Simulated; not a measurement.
# What PBE and CCSD(T) cost for CH4F2NSi

CH4F2NSi has 9 atoms, and is taken here with a charge of −1 and with spin multiplicity 1. A run at the CCSD(T)/def2-SVP level (94 basis functions) took 16 s, on 1 thread of an Arm Neoverse V1. Every run below took under a minute.

Neighbour distances include: Si–F 1.67 to 1.68 Å, Si–N 1.76 Å, Si–C 1.74 Å, N–H 1.02 Å. Single points, run with an electronic-structure code. Settings: def2-SVP (94 functions). Each run used 1 thread of an Arm Neoverse V1.

| Method | Energy (hartree) | Correlation energy (hartree) | Wall time | Notes |
| --- | --- | --- | --- | --- |
| PBE | −583.80236 | – | 2.5 s |  |
| SVWN5 | −581.02772 | – | 1.4 s |  |
| r²SCAN | −584.10500 | – | 6.0 s |  |
| HF | −582.25818 | – | 1.2 s |  |
| B3LYP | −584.28552 | – | 3.3 s |  |
| CAM-B3LYP | −584.18067 | – | 3.6 s |  |
| PBE0-D4 | −583.85126 | – | 3.3 s |  |
| B2PLYP | −583.88969 | – | 5.4 s | 9 frozen orbitals |
| MP2 | −583.03758 | −0.77940 | 1.6 s | 9 frozen orbitals |
| RPA@PBE | −583.40304 | −1.18972 | 4.8 s | 9 frozen orbitals |
| CCSD(T) | −583.08603 | −0.82784 | 16 s | 9 frozen orbitals |

On like hardware and at like settings, B2PLYP took about 2.2 times as long as PBE, MP2 about 0.62 times and RPA@PBE about 1.9 times. A ratio under one can come from fewer iterations or a quieter host. No ratio to PBE is drawn for CCSD(T), since the runs differ in settings. MP2 gives 94 % of the correlation energy of CCSD(T).

The CCSD(T) run was launched with `dft run in.yaml --threads 1 --pin off --max-ram 3480MiB --events-out events.jsonl --progress --plain --runs-dir runs`.

Each time is the wall time of a single run on a shared host, where other jobs can slow it. The program was a development build of December 2026, and later builds may differ in speed. Unless noted, its times include a search for a lower state from other starts. The results hold for the settings shown, and need not be converged.
